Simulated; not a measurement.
# Timings for C2H7InSi: ωB97 and PBE-QIDH

C2H7InSi has 11 atoms, and is taken here as neutral and with spin multiplicity 3, which need not be its ground state. A run at the PBE-QIDH/x2c-TZVPPall level (262 basis functions) needed 3.4 min, on 4 threads of an Arm Neoverse V1. Every run below took under five minutes.

Neighbour distances include: In–Si 2.76 Å, Si–C 1.90 Å, C–C 1.52 Å, Si–H 1.50 Å. Single points with forces, computed with an electronic-structure code. Settings: unrestricted. Each one ran with 4 threads of an Arm Neoverse V1.

| Method | Basis | Energy (hartree) | Dipole (D) | Wall time | Notes |
| --- | --- | --- | --- | --- | --- |
| ωB97 | def2-TZVP (191 functions) | −560.03673 | 1.20 | 11 s | core potential |
| PBE-QIDH | x2c-TZVPPall (262 functions) | −6250.32144 | – | 3.4 min | 25 frozen orbitals |

No cost ratio is given, since the runs differ in settings.

The PBE-QIDH/x2c-TZVPPall run was launched with `dft run in.yaml --threads 4 --pin off --events-out ev --progress --plain --max-ram 10444MiB`.

Each time is the wall time of a single run on a shared host, where other jobs can slow it. The program was a development build of December 2026, and later builds may differ in speed. Unless noted, its times include a search for a lower state from other starts. Results belong to these settings; their convergence is not shown here.
